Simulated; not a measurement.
Timings for C6H8: PBE, PBE0 and more

C6H8 has 14 atoms, and is taken here with a charge of −1 and with spin multiplicity 2. A run at the PBE0-D4/def2-SVPD level (184 basis functions) took 1.2 s, on 8 threads of an AMD EPYC 9R45 (Zen 5). Every run below took under a minute.

Neighbour distances: C–C 1.38 to 1.49 Å, C–H 1.08 to 1.09 Å. Single points, computed with an electronic-structure code. Settings: unrestricted. Each one ran with 8 threads of an AMD EPYC 9R45 (Zen 5).

Method     Basis                      Energy (hartree)  Wall time  Notes
LDA        def2-TZVPPD                −231.25560        1.7 s
PBE-D4     def2-TZVPPD                −233.14176        2.6 s
r²SCAN-D4  def2-TZVPPD                −233.30494        6.5 s
B3LYP-D4   def2-TZVPPD                −233.47794        2.5 s
PBE0-D4    def2-SVPD (184 functions)  −232.91630        1.2 s
ωB97M-V    def2-TZVPPD                −233.31547        12 s
B2PLYP     def2-TZVPPD                −233.22051        9.0 s      6 frozen orbitals

No ratio to PBE-D4/def2-TZVPPD is drawn for the higher levels, because of different settings or searches for a lower state.

The PBE0-D4/def2-SVPD run was launched with:
    dft run input.yaml --threads 8 --pin off --max-ram 22528MiB --backend cpu --events-out ev --progress --plain --runs-dir out

Each time is the wall time of a single run on a host shared with other jobs, which makes it rough. The times of the program are those of a development build of December 2026. Unless noted, its times include a search for a lower state from other starts. Results belong to these settings; their convergence is not shown here.
